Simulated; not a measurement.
Timings for C3H2S: PBE, CCSD(T) and more

C3H2S has 6 atoms, and is taken here with a charge of +1 and with spin multiplicity 2. A run at the CCSD(T)/def2-TZVPP level (163 basis functions) took 98 s, on 2 threads of an Arm Neoverse V1. Every run below took under five minutes.

Neighbour distances: C–S 1.88 to 1.93 Å, C–C 1.32 Å, C–H 1.08 Å. Single points, computed with an electronic-structure code. Settings: unrestricted. Each one ran with 2 threads of an Arm Neoverse V1.

Method     Basis                       Energy (hartree)  Correlation energy (hartree)  Wall time  Notes
PBE-D4     def2-TZVPP (163 functions)  −512.93921        –                             9.5 s
r²SCAN-D4  def2-TZVPP (163 functions)  −513.15538        –                             15 s
B3LYP-D4   def2-TZVPP (163 functions)  −513.26773        –                             15 s
PBE0-D4    def2-TZVPP (163 functions)  −512.97069        –                             9.0 s
ωB97M-V    def2-TZVPP (163 functions)  −513.17987        –                             37 s
B2PLYP     def2-TZVPP (163 functions)  −513.01476        –                             23 s       8 frozen orbitals
MP2        def2-QZVPP (301 functions)  −512.49026        −0.59937                      1.9 min    8 frozen orbitals
CCSD(T)    def2-TZVPP (163 functions)  −512.51316        −0.63853                      98 s       8 frozen orbitals

No ratio to PBE-D4/def2-TZVPP is drawn for the higher levels, because of different settings or searches for a lower state. ⟨S²⟩ of the unrestricted determinant reaches 1.13, against 0.75 for a pure spin state.

The CCSD(T)/def2-TZVPP run was launched with:
    dft run in.yaml --threads 2 --pin off --events-out ev --progress --plain --max-ram 4352MiB

Each time is the wall time of a single run on a shared host, where other jobs can slow it. The program was a development build of December 2026, and later builds may differ in speed. Unless noted, its times include a search for a lower state from other starts. Results belong to these settings; their convergence is not shown here.
